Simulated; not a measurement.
# The cost of calculations on C2H2AlCl

C2H2AlCl (SMILES [Cl][Al]1[CH]=[CH]1) has 6 atoms, and is taken here as neutral and with spin multiplicity 1. A run at the CCSD(T)/def2-TZVPP level (174 basis functions) finished in 26 s, on 2 threads of an Arm Neoverse V1.

Neighbour distances: Al–Cl 2.07 Å, Al–C 1.84 Å, C–C 1.38 Å, C–H 1.09 Å. Single points, computed with an electronic-structure code. Each run used 2 threads of an Arm Neoverse V1.

| Method | Basis | Energy (hartree) | Correlation energy (hartree) | HOMO–LUMO gap (eV) | Dipole (D) | Wall time | Notes |
| --- | --- | --- | --- | --- | --- | --- | --- |
| LDA | def2-TZVPP (174 functions) | −776.82314 | – | 3.51 | – | 1.1 s |  |
| BLYP-D4 | def2-TZVPP (174 functions) | −780.06285 | – | 3.64 | – | 1.7 s |  |
| B97M-V | def2-TZVPP (174 functions) | −779.91274 | – | 4.23 | – | 9.5 s |  |
| r²SCAN-D4 | def2-TZVPP (174 functions) | −779.98140 | – | 4.27 | 0.29 | 4.5 s | also forces |
| HSE06-D4 | def2-TZVPP (174 functions) | −779.70674 | – | 4.94 | – | 2.7 s |  |
| PBE0-D4 | def2-TZVPP (174 functions) | −779.72497 | – | 5.71 | – | 2.9 s |  |
| ωB97X-V | def2-TZVPP (174 functions) | −779.95023 | – | 10.08 | – | 7.5 s |  |
| PBE-QIDH | def2-TZVPP (174 functions) | −779.53564 | – | – | – | 4.3 s | 12 frozen orbitals |
| MP2 | def2-QZVPP (314 functions) | −778.99153 | −0.60782 | – | – | 12 s | 12 frozen orbitals |
| RPA@PBE | def2-TZVPP (174 functions) | −779.25035 | −0.93122 | – | – | 4.1 s | 12 frozen orbitals |
| CCSD(T) | def2-TZVPP (174 functions) | −778.98567 | −0.62448 | – | – | 26 s | 12 frozen orbitals |

With matching settings and hardware, PBE-QIDH/def2-TZVPP took about 3.7 times as long as LDA/def2-TZVPP, RPA@PBE/def2-TZVPP about 3.6 times and CCSD(T)/def2-TZVPP about 23 times. No ratio to LDA/def2-TZVPP is drawn for r²SCAN-D4/def2-TZVPP or MP2/def2-QZVPP, since the runs differ in settings.

The CCSD(T)/def2-TZVPP run was launched with `dft run in.yaml --threads 2 --pin off --events-out ev --progress --plain --max-ram 4352MiB`.

Times are wall-clock times, each measured once on a shared host, where other jobs can slow it. The program was a development build of December 2026, and later builds may differ in speed. Unless noted, its times include a search for a lower state from other starts. The results hold for the settings shown, and need not be converged.
